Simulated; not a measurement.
# The cost of calculations on VP2H6Br2

VP2H6Br2 has 11 atoms, and is taken here as neutral and with spin multiplicity 2. A run at the MP2/def2-TZVP level (251 basis functions) took 23 s, on 4 threads of an Intel Xeon 6975P-C (Granite Rapids), building on an earlier run. Every run below took under a minute.

Neighbour distances: V–Br 2.38 to 2.39 Å, V–P 2.37 Å, P–H 1.42 to 1.43 Å. Single points, computed with an electronic-structure code. Settings: unrestricted; no search from other starts. Each run used 4 threads of an Intel Xeon 6975P-C (Granite Rapids).

| Method | Basis | Energy (hartree) | Correlation energy (hartree) | Wall time | Notes |
| --- | --- | --- | --- | --- | --- |
| PBE-D4 | def2-TZVP (251 functions) | −6777.44617 | – | 8.5 s | started from an earlier run |
| r²SCAN-D4 | def2-TZVP (251 functions) | −6778.65226 | – | 21 s | started from an earlier run |
| HF | 6-31G (119 functions) | −6771.83694 | – | 7.5 s |  |
| BHLYP-D4 | def2-TZVP (251 functions) | −6778.70660 | – | 18 s | started from an earlier run |
| PBE0-D4 | def2-TZVP (251 functions) | −6777.69547 | – | 16 s | started from an earlier run |
| ωB97X-V | def2-TZVP (251 functions) | −6778.03917 | – | 35 s | started from an earlier run |
| MP2 | def2-TZVP (251 functions) | −6774.04170 | −1.21372 | 23 s | 33 frozen orbitals; started from an earlier run |

No ratio to PBE-D4/def2-TZVP is drawn for the higher levels, because of a start from an earlier run. ⟨S²⟩ of the unrestricted determinant reaches 1.69, against 0.75 for a pure spin state.

The MP2/def2-TZVP run was launched with `dft run in.yaml --threads 4 --pin off --events-out ev --progress --plain --max-ram 8704MiB`.

Each time is the wall time of a single run on a shared host, where other jobs can slow it. The times of the program are those of a development build of December 2026. Results belong to these settings; their convergence is not shown here.
